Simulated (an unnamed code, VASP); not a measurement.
# Timings for SrSi23O47: PBE, HSE06 and more

The system is a supercell of composition SrSi23O47. A run at the HSE06 level (71 atoms, 1×1×1 k mesh) needed 94 s in the unnamed code, on 8 threads of an Arm Neoverse N1, building on an earlier run.

Cell: 71 atoms, edges of 10.042, 10.042 and 11.019 Å, angles of 90°, 90° and 120°, 13.55 Å³ per atom. Single points with forces, computed with the unnamed code. Settings: a 1×1×1 k mesh; no spin polarisation. Each run used 8 threads of an Arm Neoverse N1.

| Method | Basis | Gap (eV) | Largest force (eV/Å) | Wall time | Notes |
| --- | --- | --- | --- | --- | --- |
| PBE | PAW (an earlier set), 420 eV | 3.58 | 0.030 | 3.8 s | started from an earlier run |
| r²SCAN | PAW (an earlier set), 500 eV | 4.17 | 0.578 | 17 s |  |
| HSE06 | PAW (an earlier set), 420 eV | 5.28 | 0.731 | 94 s | started from an earlier run; also populations and analysis of states |

No ratio to PBE is drawn for r²SCAN or HSE06, since the runs differ in settings. The gap is 1.70 eV wider with HSE06 than with PBE.

The cell is the same as above. Single point with forces and stress, run with VASP 6.6.1. Settings: plane waves to 520 eV with PAW (O, Si, Sr_sv); a 1×1×1 k mesh; no spin polarisation; HSE06 (PRECFOCK = Fast). Result: gap 5.26 eV, pressure −5.2 GPa, largest force 0.668 eV/Å.

The forces show that the atoms are well away from equilibrium.

The HSE06 (unnamed code) run was launched with `dft run input.yaml --threads 8 --pin off --max-ram 19783MiB --backend cpu --events-out ev --progress --plain --runs-dir out`.

Each time is the wall time of a single run on a host shared with other jobs, which makes it rough. The unnamed code was a development build of December 2026, and later builds may differ in speed. Gaps lie between the cell's highest filled and lowest empty level on the k mesh. The 1×1×1 mesh is coarse, and a denser one would cost more. The results hold for the settings shown, and need not be converged.
